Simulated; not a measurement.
What r²SCAN and CCSD(T) cost for AlSi2H5O

AlSi2H5O (SMILES [SiH2+][O][Al][SiH3]) has 9 atoms, and is taken here with a charge of +1 and with spin multiplicity 2. A run at the CCSD(T)/def2-SVP level (93 basis functions) needed 8.1 s, on 2 threads of an Intel Xeon at 2.7 GHz.

Neighbour distances: Al–Si 2.46 Å, Si–O 1.71 Å, Al–O 1.64 Å, Si–H 1.49 Å. Single points, run with an electronic-structure code. Settings: unrestricted. Each one ran with 2 threads of an Intel Xeon at 2.7 GHz.

Method   Basis                       Energy (hartree)  Correlation energy (hartree)  Wall time  Notes
PBE0     def2-TZVPD (214 functions)  −899.02000        –                             14 s       also forces
MP2      def2-TZVPP (227 functions)  −897.93562        −0.50730                      8.4 s      16 frozen orbitals
CCSD(T)  def2-SVP (93 functions)     −897.50168        −0.46381                      8.1 s      16 frozen orbitals

No ratio to PBE0/def2-TZVPD is drawn for MP2/def2-TZVPP or CCSD(T)/def2-SVP, since the runs differ in settings.

Another geometry was used too. Neighbour distances: Al–Si 2.47 Å, Si–O 1.63 Å, Al–O 1.70 Å, Si–H 1.44 to 1.48 Å. Single point, run with an electronic-structure code. Settings: def2-SVP (93 functions); unrestricted; no search from other starts. r²SCAN-D4 took 2.2 s on 2 threads of an Intel Xeon at 2.7 GHz. Result: energy −898.94781 hartree.

The CCSD(T)/def2-SVP run was launched with:
    dft run input.yaml --threads 2 --pin off --max-ram 4350MiB --events-out events.jsonl --progress --plain --runs-dir runs

Each time is the wall time of a single run on a shared host, where other jobs can slow it. The program was a development build of December 2026, and later builds may differ in speed. Unless noted, its times include a search for a lower state from other starts. Results belong to these settings; their convergence is not shown here.
